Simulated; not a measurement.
The cost of calculations on Zr7SiO16

The system is a supercell of composition Zr7SiO16. A run at the HSE06 level (24 atoms, 1×1×1 shifted k mesh) took 5.6 s, on 8 threads of an AMD EPYC 9R45 (Zen 5), building on an earlier run. Every run below took under ten seconds.

Cell: 24 atoms, edges of 7.358 Å, angles of 121°, 121° and 88.2°, 11.55 Å³ per atom. Single points with forces, computed with an electronic-structure code. Settings: a 1×1×1 shifted k mesh; no spin polarisation. Each one ran with 8 threads of an AMD EPYC 9R45 (Zen 5).

Method  Basis                         Gap (eV)  Largest force (eV/Å)  Wall time  Notes
PBE     PAW (an earlier set), 550 eV  3.90      0.008                 1.4 s
r²SCAN  PAW (an earlier set), 500 eV  4.36      0.313                 1.6 s
HSE06   PAW (an earlier set), 420 eV  5.55      0.292                 5.6 s      started from an earlier run; also populations and analysis of states

No ratio to PBE is drawn for r²SCAN or HSE06, since the runs differ in settings.

The HSE06 run was launched with:
    dft run input.yaml --threads 8 --pin off --max-ram 18841MiB --backend cpu --events-out ev --progress --plain --runs-dir out

Times are wall-clock times, each measured once on a shared host, where other jobs can slow it. The program was a development build of December 2026, and later builds may differ in speed. Gaps lie between the cell's highest filled and lowest empty level on the k mesh. The 1×1×1 mesh is coarse, and a denser one would cost more. The results hold for the settings shown, and need not be converged.
